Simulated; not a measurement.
# What MP2 and CCSD(T) cost for CH5FSi3

CH5FSi3 has 10 atoms, and is taken here as neutral and with spin multiplicity 1. A run at the CCSD(T)/def2-SVP level (107 basis functions) took 7.5 s, on 2 threads of an Arm Neoverse V1.

Neighbour distances include: Si–Si 2.17 to 2.70 Å, Si–F 1.63 Å, Si–C 1.86 to 1.93 Å, Si–H 1.49 to 1.50 Å. Single points, run with an electronic-structure code. Each run used 2 threads of an Arm Neoverse V1.

| Method | Basis | Energy (hartree) | Correlation energy (hartree) | Wall time | Notes |
| --- | --- | --- | --- | --- | --- |
| MP2 | def2-TZVPP (258 functions) | −1007.87377 | −0.77584 | 8.1 s | 17 frozen orbitals |
| CCSD(T) | def2-SVP (107 functions) | −1007.29695 | −0.68341 | 7.5 s | 17 frozen orbitals |

No cost ratio is given, since the runs differ in settings.

The CCSD(T)/def2-SVP run was launched with `dft run input.yaml --threads 2 --pin off --max-ram 4350MiB --events-out events.jsonl --progress --plain --runs-dir runs`.

Each time is the wall time of a single run on a shared host, where other jobs can slow it. The times of the program are those of a development build of December 2026. Unless noted, its times include a search for a lower state from other starts. The results hold for the settings shown, and need not be converged.
